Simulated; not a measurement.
# C2H2SSi at 6 levels of theory: results, times and hardware

C2H2SSi has 6 atoms, and is taken here as neutral and with spin multiplicity 1. A run at the CCSD(T)/def2-TZVPP level (174 basis functions) needed 29 s, on 2 threads of an Arm Neoverse V1. Every run below took under a minute.

Neighbour distances include: Si–S 2.14 Å, Si–C 1.84 Å, C–C 1.21 Å, S–H 1.34 Å. Single points, computed with an electronic-structure code. Settings: def2-TZVPP (174 functions). Each run used 2 threads of an Arm Neoverse V1.
- PBE-D4: 1.8 s; energy −764.66774 hartree
- r²SCAN-D4: 3.7 s; energy −764.97710 hartree
- B3LYP-D4: 2.6 s; energy −765.13039 hartree
- PBE0-D4: 2.5 s; energy −764.72446 hartree, HOMO–LUMO gap 4.36 eV
- ωB97M-V: 8.0 s; energy −765.01443 hartree
- CCSD(T) (12 frozen orbitals): 29 s; energy −763.98940 hartree, correlation energy −0.63945 hartree

On like hardware and at like settings, r²SCAN-D4 took about 2.0 times as long as PBE-D4, ωB97M-V about 4.5 times and CCSD(T) about 16 times.

The CCSD(T) run was launched with `dft run in.yaml --threads 2 --pin off --events-out ev --progress --plain --max-ram 4352MiB`.

Times are wall-clock times, each measured once on a host shared with other jobs, which makes it rough. The program was a development build of December 2026, and later builds may differ in speed. Unless noted, its times include a search for a lower state from other starts. Results belong to these settings; their convergence is not shown here.
